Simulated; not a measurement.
Timings for CH7BO: PBE, CCSD(T) and more

CH7BO has 10 atoms, and is taken here as neutral and with spin multiplicity 1. A run at the CCSD(T)/def2-TZVPP level (191 basis functions) finished in 18 s, on 2 threads of an AMD EPYC 9R45 (Zen 5). Every run below took under a minute.

Neighbour distances include: C–O 1.41 Å, B–O 1.34 Å, C–H 1.09 Å, B–H 1.20 Å. No bond of normal length joins CH5BO and H2, which come within 2.62 Å. The geometry need not be a minimum. Single points, run with an electronic-structure code. Each run used 2 threads of an AMD EPYC 9R45 (Zen 5).

Method     Basis                       Energy (hartree)  Correlation energy (hartree)  HOMO–LUMO gap (eV)  Wall time  Notes
BLYP-D4    def2-TZVPP (191 functions)  −142.38906        –                             –                   0.96 s
PBE-D4     def2-TZVPP (191 functions)  −142.24436        –                             –                   0.80 s
B97M-V     def2-TZVPP (191 functions)  −142.42032        –                             –                   3.1 s
r²SCAN-D4  def2-TZVPP (191 functions)  −142.34909        –                             –                   1.4 s
HF         STO-3G (22 functions)       −139.68059        –                             –                   0.10 s
B3LYP-D4   def2-TZVPP (191 functions)  −142.46173        –                             –                   1.1 s
PBE0-D4    def2-TZVPP (191 functions)  −142.26196        –                             8.26                1.2 s
ωB97M-V    def2-TZVPP (191 functions)  −142.35599        –                             –                   3.1 s
PBE-QIDH   def2-TZVPP (191 functions)  −142.24205        –                             –                   2.0 s      3 frozen orbitals
MP2        def2-QZVPP (381 functions)  −142.13676        −0.58965                      –                   7.5 s      3 frozen orbitals
RPA@PBE    def2-TZVPP (191 functions)  −142.45465        −0.94917                      –                   2.0 s      3 frozen orbitals
CCSD(T)    def2-TZVPP (191 functions)  −142.14712        −0.60772                      –                   18 s       3 frozen orbitals

On like hardware and at like settings, PBE-QIDH/def2-TZVPP took about 0.64 times as long as B97M-V/def2-TZVPP, RPA@PBE/def2-TZVPP about 0.65 times and CCSD(T)/def2-TZVPP about 5.9 times. A ratio under one can come from fewer iterations or a quieter host. No ratio to B97M-V/def2-TZVPP is drawn for MP2/def2-QZVPP, since the runs differ in settings.

The CCSD(T)/def2-TZVPP run was launched with:
    dft run in.yaml --threads 2 --pin off --events-out ev --progress --plain --max-ram 4352MiB

Times are wall-clock times, each measured once on a host shared with other jobs, which makes it rough. The times of the program are those of a development build of December 2026. Unless noted, its times include a search for a lower state from other starts. The results hold for the settings shown, and need not be converged.
